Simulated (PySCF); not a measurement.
How long does G₀W₀@PBE0 take for TiCl3F?

The system is TiCl3F in a periodic box. A run at the G₀W₀@PBE0 level (5 atoms, 1×1×1 k mesh) took 2.7 min in PySCF, on 2 threads of an Intel Xeon at 2.7 GHz, building on an earlier run. Every run below took under five minutes.

Cell: 5 atoms, edges of 12.000, 13.000 and 13.000 Å, angles of 90°. Single points, computed with PySCF 2.14.0. Settings: Gaussian basis pob-tzvp-rev2 (all-electron); a 1×1×1 k mesh; no spin polarisation; integrals read from an earlier run. Each run used 2 threads of an Intel Xeon at 2.7 GHz.

Method     Gap (eV)  Correlation energy (eV/atom)  Wall time  Notes
RPA@PBE    –         −7.223                        1.9 min    21 frozen bands; time includes a second solve with a finite-size correction
G₀W₀@PBE0  9.68      –                             2.7 min    21 frozen bands

No cost ratio is given, because of a start from an earlier run. The 9.68 eV of G₀W₀@PBE0 is a quasiparticle gap; its starting point has 6.18 eV.

The G₀W₀@PBE0 run was launched with:
    OMP_NUM_THREADS=2 python -u run.py > log

Each time is the wall time of a single run on a host shared with other jobs, which makes it rough. Gaps lie between the cell's highest filled and lowest empty level on the k mesh. Results belong to these settings; their convergence is not shown here.
